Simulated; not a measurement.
# Cr3N2: results and run times by method

The system is a crystal of composition Cr3N2. A relaxation of cell and atoms at the r²SCAN level (5 atoms, 8×8×8 k mesh) finished in 73 s, on 4 threads of an Intel Xeon Platinum 8259CL (Cascade Lake).

Starting cell: 5 atoms, space group I4/mmm, edges of 6.113 Å, angles of 152.9°, 152.9° and 38.7°, 9.47 Å³ per atom. Relaxations of cell and atoms, run with an electronic-structure code. Further output: populations. Settings: spin-polarised.
- PBE (plane waves to 420 eV with PAW; 18×18×18 mesh): 13 min on 1 thread of an Arm Neoverse V1; relaxed volume 9.37 Å³/atom, no gap, net moment 1.58 μB
- r²SCAN (plane waves to 500 eV with PAW; 8×8×8 mesh): 73 s on 4 threads of an Intel Xeon Platinum 8259CL (Cascade Lake); relaxed volume 9.96 Å³/atom, no gap, net moment 2.07 μB

No cost ratio is given, since the runs differ in hardware and settings.

The r²SCAN run was launched with `dft run input.yaml --threads 4 --pin off --max-ram 10240MiB --backend cpu --events-out ev --progress --plain --runs-dir out`.

Times are wall-clock times, each measured once on a host shared with other jobs, which makes it rough. The times of the program are those of a development build of December 2026. With spin, its times can include a search for a lower state. Some runs may not have reached the lowest state. The results hold for the settings shown, and need not be converged.
